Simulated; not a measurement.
What PBE and G₀W₀@PBE cost for TlSbS2

The system is a crystal of composition TlSbS2. A run at the G₀W₀@PBE level (4 atoms, 4×4×4 k mesh) needed 9.5 min, on 2 threads of an AMD EPYC 9R45 (Zen 5).

Cell: 4 atoms, space group R-3m, edges of 7.757 Å, angles of 30.1°, 25.97 Å³ per atom. Single points, computed with an electronic-structure code. Settings: no spin polarisation.

Method       Basis        k mesh  Gap (eV)  Pressure (GPa)  Largest force (eV/Å)  Wall time  Hardware                          Notes
PBE          PAW, 420 eV  8×8×8   0.16      1.0             0.049                 5.4 s      2 threads, Arm Neoverse V1        also forces, stress and bands on a path
r²SCAN       PAW, 500 eV  6×6×6   0.33      0.0             0.002                 7.5 s      2 threads, Arm Neoverse V1        also forces and stress
HSE06        PAW, 420 eV  4×4×4   0.53      −0.5            0.107                 37 s       4 threads, Arm Neoverse N1        also forces and stress
HSE06        PAW, 420 eV  6×6×6   0.53      −0.4            0.128                 4.2 min    4 threads, Arm Neoverse V1        also forces, stress and bands on a path
G₀W₀@HSE06   PAW, 420 eV  4×4×4   0.55      –               –                     5.2 min    2 threads, AMD EPYC 9R45 (Zen 5)  390 empty bands; screening to 140 eV; contour deformation
G₀W₀@PBE     PAW, 420 eV  4×4×4   0.40      –               –                     9.5 min    2 threads, AMD EPYC 9R45 (Zen 5)  717 empty bands; screening to 210 eV; contour deformation
G₀W₀@r²SCAN  PAW, 500 eV  4×4×4   0.45      –               –                     2.7 min    2 threads, AMD EPYC 9R45 (Zen 5)  390 empty bands; screening to 140 eV; contour deformation

No ratio to PBE is drawn for the higher levels, since the runs differ in hardware or settings. The 0.55 eV of G₀W₀@HSE06 is a quasiparticle gap; its starting point has 0.53 eV.

The G₀W₀@PBE run was launched with:
    dft run input.yaml --threads 2 --pin off --max-ram 3686MiB --backend cpu --events-out ev --progress --plain --runs-dir out

Each time is the wall time of a single run on a shared host, where other jobs can slow it. The program was a development build of December 2026, and later builds may differ in speed. Gaps are read on the k mesh, which can miss the band edges. The results hold for the settings shown, and need not be converged.
